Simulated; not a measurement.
What BLYP and CCSD(T) cost for GaPF6

GaPF6 (SMILES F[P+](F)(F)[Ga-]([F])([F])[F]) has 8 atoms, and is taken here as neutral and with spin multiplicity 1. A run at the CCSD(T)/def2-SVP level (134 basis functions) took 29 s, on 4 threads of an Arm Neoverse V2. Every run below took under a minute.

Neighbour distances: Ga–P 2.56 Å, Ga–F 1.74 Å, P–F 1.54 Å. Single points, run with an electronic-structure code. Each one ran with 4 threads of an Arm Neoverse V2.

Method     Basis                       Energy (hartree)  Correlation energy (hartree)  HOMO–LUMO gap (eV)  Dipole (D)  Wall time  Notes
BLYP-D4    def2-TZVPP (276 functions)  −2865.85023       –                             6.49                –           2.4 s
revPBE-D4  def2-TZVPP (276 functions)  −2865.39484       –                             6.45                –           2.4 s
B97M-V     def2-TZVPP (276 functions)  −2865.12391       –                             7.11                –           10 s
r²SCAN-D4  def2-TZVPP (276 functions)  −2865.53193       –                             7.02                3.54        6.0 s      also forces
HSE06-D4   def2-TZVPP (276 functions)  −2864.82485       –                             8.27                –           5.5 s
LC-ωPBE    def2-TZVPP (276 functions)  −2865.12664       –                             14.16               –           3.4 s
PBE0-D4    def2-TZVPP (276 functions)  −2864.85543       –                             9.06                –           4.6 s
PBE-QIDH   def2-TZVPP (276 functions)  −2864.36838       –                             –                   –           8.5 s      20 frozen orbitals
MP2        def2-TZVPP (276 functions)  −2863.02593       −1.86182                      –                   –           5.5 s      20 frozen orbitals
RPA@PBE    def2-TZVPP (276 functions)  −2863.78844       −2.76481                      –                   –           9.5 s      20 frozen orbitals
CCSD(T)    def2-SVP (134 functions)    −2861.45013       −1.46165                      –                   –           29 s       20 frozen orbitals

On like hardware and at like settings, PBE-QIDH/def2-TZVPP took about 3.5 times as long as BLYP-D4/def2-TZVPP, MP2/def2-TZVPP about 2.3 times and RPA@PBE/def2-TZVPP about 3.9 times. No ratio to BLYP-D4/def2-TZVPP is drawn for r²SCAN-D4/def2-TZVPP or CCSD(T)/def2-SVP, since the runs differ in settings.

The CCSD(T)/def2-SVP run was launched with:
    dft run in.yaml --threads 4 --pin off --events-out ev --progress --plain --max-ram 11315MiB

Each time is the wall time of a single run on a host shared with other jobs, which makes it rough. The times of the program are those of a development build of December 2026. Unless noted, its times include a search for a lower state from other starts. The results hold for the settings shown, and need not be converged.
